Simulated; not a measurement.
# Timings for C4H4F2: LDA, CCSD(T) and more

C4H4F2 (SMILES C=CC(F)=CF) has 10 atoms, and is taken here as neutral and with spin multiplicity 1. A run at the CCSD(T)/def2-TZVPP level (242 basis functions) needed 44 s, on 4 threads of an Intel Xeon 6975P-C (Granite Rapids).

Neighbour distances: C–F 1.33 to 1.34 Å, C–C 1.33 to 1.44 Å, C–H 1.08 Å. Single points, computed with an electronic-structure code. Each run used 4 threads of an Intel Xeon 6975P-C (Granite Rapids).

| Method | Basis | Energy (hartree) | Correlation energy (hartree) | HOMO–LUMO gap (eV) | Dipole (D) | Wall time | Notes |
| --- | --- | --- | --- | --- | --- | --- | --- |
| LDA | def2-TZVPP (242 functions) | −351.90950 | – | 3.69 | – | 0.70 s |  |
| revPBE-D4 | def2-TZVPP (242 functions) | −354.52079 | – | 3.73 | – | 0.95 s |  |
| B97M-V | def2-TZVPP (242 functions) | −354.54192 | – | 4.15 | – | 3.2 s |  |
| r²SCAN-D4 | def2-TZVPP (242 functions) | −354.43429 | – | 4.05 | 0.27 | 1.8 s | also forces |
| HSE06-D4 | def2-TZVPP (242 functions) | −354.21621 | – | 4.95 | – | 1.8 s |  |
| LC-ωPBE | def2-TZVPP (242 functions) | −354.38294 | – | 10.49 | – | 1.4 s |  |
| PBE0-D4 | def2-TZVPP (242 functions) | −354.23317 | – | 5.72 | – | 1.4 s |  |
| B2PLYP | def2-TZVPP (242 functions) | −354.36224 | – | – | – | 3.0 s | 6 frozen orbitals |
| MP2 | def2-QZVPP (462 functions) | −353.99375 | −1.21282 | – | – | 14 s | 6 frozen orbitals |
| RPA@PBE | def2-TZVPP (242 functions) | −354.45639 | −1.75893 | – | – | 3.0 s | 6 frozen orbitals |
| CCSD(T) | def2-TZVPP (242 functions) | −353.96378 | −1.19812 | – | – | 44 s | 6 frozen orbitals |

On like hardware and at like settings, B2PLYP/def2-TZVPP took about as long as B97M-V/def2-TZVPP, RPA@PBE/def2-TZVPP about as long and CCSD(T)/def2-TZVPP about 14 times as long. No ratio to B97M-V/def2-TZVPP is drawn for MP2/def2-QZVPP, since the runs differ in settings.

The CCSD(T)/def2-TZVPP run was launched with `dft run in.yaml --threads 4 --pin off --events-out ev --progress --plain --max-ram 10444MiB`.

Times are wall-clock times, each measured once on a host shared with other jobs, which makes it rough. The times of the program are those of a development build of December 2026. Unless noted, its times include a search for a lower state from other starts. The results hold for the settings shown, and need not be converged.
